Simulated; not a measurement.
C3HBrFNS: results and run times by method

C3HBrFNS (SMILES Fc1cnc(Br)s1) has 8 atoms, and is taken here as neutral and with spin multiplicity 1. A run at the CCSD(T)/def2-SVP level (125 basis functions) needed 41 s, on 2 threads of an Arm Neoverse V1. Every run below took under a minute.

Neighbour distances include: C–Br 1.87 Å, C–S 1.75 Å, C–F 1.32 Å, C–N 1.29 to 1.37 Å. Single points, computed with an electronic-structure code. Each run used 2 threads of an Arm Neoverse V1.

Method   Basis                       Energy (hartree)  Correlation energy (hartree)  Wall time  Notes
MP2      def2-TZVPP (259 functions)  −3239.44645       −1.35795                      14 s       19 frozen orbitals
CCSD(T)  def2-SVP (125 functions)    −3238.46203       −1.15155                      41 s       19 frozen orbitals

No ratio is drawn from the two times, since the runs differ in settings.

Another geometry was used too. Neighbour distances include: C–Br 1.86 Å, C–S 1.73 to 1.76 Å, C–F 1.32 Å, C–N 1.28 to 1.35 Å. Single point, computed with an electronic-structure code. Settings: def2-SVP (125 functions); no search from other starts. r²SCAN-D4 took 3.9 s on 2 threads of an Arm Neoverse V1. Result: energy −3241.02398 hartree, HOMO–LUMO gap 4.35 eV.

The CCSD(T)/def2-SVP run was launched with:
    dft run input.yaml --threads 2 --pin off --max-ram 5220MiB --events-out events.jsonl --progress --plain --runs-dir runs

Each time is the wall time of a single run on a host shared with other jobs, which makes it rough. The times of the program are those of a development build of December 2026. Unless noted, its times include a search for a lower state from other starts. Results belong to these settings; their convergence is not shown here.
